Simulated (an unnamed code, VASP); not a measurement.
# How long does HSE06 take for Zr2Al?

The system is a crystal of composition Zr2Al. A run at the HSE06 level (6 atoms, 6×6×6 k mesh) needed 21 min in the unnamed code, on 2 threads of an Intel Xeon Platinum 8488C (Sapphire Rapids).

Cell: 6 atoms, space group I4/mcm, edges of 5.538 Å, angles of 103.8°, 103.8° and 121.6°, 21.05 Å³ per atom. Single point with forces, stress, bands on a path, DOS, populations and fields on a grid, computed with the unnamed code. Settings: plane waves to 420 eV with PAW; a 6×6×6 k mesh; no spin polarisation. HSE06 took 21 min on 2 threads of an Intel Xeon Platinum 8488C (Sapphire Rapids). Result: no gap, pressure −0.5 GPa, largest force 0.071 eV/Å.

The cell is the same as above. Single point with forces and stress, computed with VASP 6.6.1. Settings: plane waves to 520 eV with PAW (Al, Zr_sv); an 8×8×8 k mesh; no spin polarisation; PBE. Result: no gap, pressure 0.0 GPa.

The HSE06 run was launched with `dft run input.yaml --threads 2 --pin off --max-ram 5120MiB --backend cpu --events-out ev --progress --plain --runs-dir out`.

Each time is the wall time of a single run on a host shared with other jobs, which makes it rough. The times of the unnamed code are those of a development build of December 2026. Results belong to these settings; their convergence is not shown here.
